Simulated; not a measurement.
# CH8NOSi2 at 11 levels of theory: results, times and hardware

CH8NOSi2 has 13 atoms, and is taken here as neutral and with spin multiplicity 2. A run at the CCSD(T)/def2-TZVPP level (289 basis functions) needed 16 s, on one NVIDIA H100 GPU and 4 threads of an AMD EPYC 7R13 (Zen 3). Every run below took under a minute.

Neighbour distances include: Si–O 1.66 Å, Si–N 1.72 to 1.73 Å, Si–C 1.87 Å, Si–H 1.49 Å. The geometry need not be a minimum. Single points, run with an electronic-structure code. Settings: unrestricted.

| Method | Basis | Energy (hartree) | Correlation energy (hartree) | Wall time | Hardware | Notes |
| --- | --- | --- | --- | --- | --- | --- |
| BLYP-D4 | def2-TZVPP (289 functions) | −751.99383 | – | 4.7 s | 4 threads, AMD EPYC 7R13 (Zen 3) |  |
| PBE-D4 | def2-TZVPP (289 functions) | −751.53478 | – | 4.7 s | 4 threads, AMD EPYC 7R13 (Zen 3) |  |
| B97M-V | def2-TZVPP (289 functions) | −751.85676 | – | 15 s | 4 threads, AMD EPYC 7R13 (Zen 3) |  |
| r²SCAN-D4 | def2-TZVPP (289 functions) | −751.89769 | – | 8.5 s | 4 threads, AMD EPYC 7R13 (Zen 3) |  |
| B3LYP-D4 | def2-TZVPP (289 functions) | −752.10477 | – | 11 s | 4 threads, AMD EPYC 7R13 (Zen 3) |  |
| PBE0-D4 | def2-TZVPP (289 functions) | −751.60530 | – | 10 s | 4 threads, AMD EPYC 7R13 (Zen 3) |  |
| ωB97M-V | def2-TZVPP (289 functions) | −751.91875 | – | 27 s | 4 threads, AMD EPYC 7R13 (Zen 3) |  |
| PBE-QIDH | def2-TZVPP (289 functions) | −751.40629 | – | 21 s | 4 threads, AMD EPYC 7R13 (Zen 3) | 13 frozen orbitals |
| MP2 | def2-QZVPP (551 functions) | −750.82833 | −0.91963 | 6.0 s | 1 × NVIDIA H100 + 4 threads, AMD EPYC 7R13 (Zen 3) | 13 frozen orbitals |
| RPA@PBE | def2-TZVPP (289 functions) | −751.26263 | −1.44927 | 21 s | 4 threads, AMD EPYC 7R13 (Zen 3) | 13 frozen orbitals |
| CCSD(T) | def2-TZVPP (289 functions) | −750.82035 | −0.93911 | 16 s | 1 × NVIDIA H100 + 4 threads, AMD EPYC 7R13 (Zen 3) | 13 frozen orbitals |

No ratio to PBE-D4/def2-TZVPP is drawn for the higher levels, because of different hardware or settings or searches for a lower state. A busy host probably lengthened several of these runs.

Neighbour distances at the start include: Si–O 1.67 Å, Si–N 1.72 to 1.74 Å, Si–C 1.87 Å, Si–H 1.48 to 1.49 Å. Geometry optimisation, run with an electronic-structure code. Settings: def2-TZVP (215 functions); unrestricted. PBE0-D4 took 41 s on one NVIDIA H100 GPU and 4 threads of an AMD EPYC 7R13 (Zen 3). Result: energy −751.60106 hartree, dipole 1.50 D.

The CCSD(T)/def2-TZVPP run was launched with `dft run in.yaml --threads 4 --pin off --events-out ev --progress --plain --max-ram 46080MiB --backend cuda --devices 0, --max-vram 37GiB`.

Each time is the wall time of a single run on a shared host, where other jobs can slow it. Other jobs may have used the GPU too. The program was a development build of December 2026, and later builds may differ in speed. Unless noted, its times include a search for a lower state from other starts. Results belong to these settings; their convergence is not shown here.
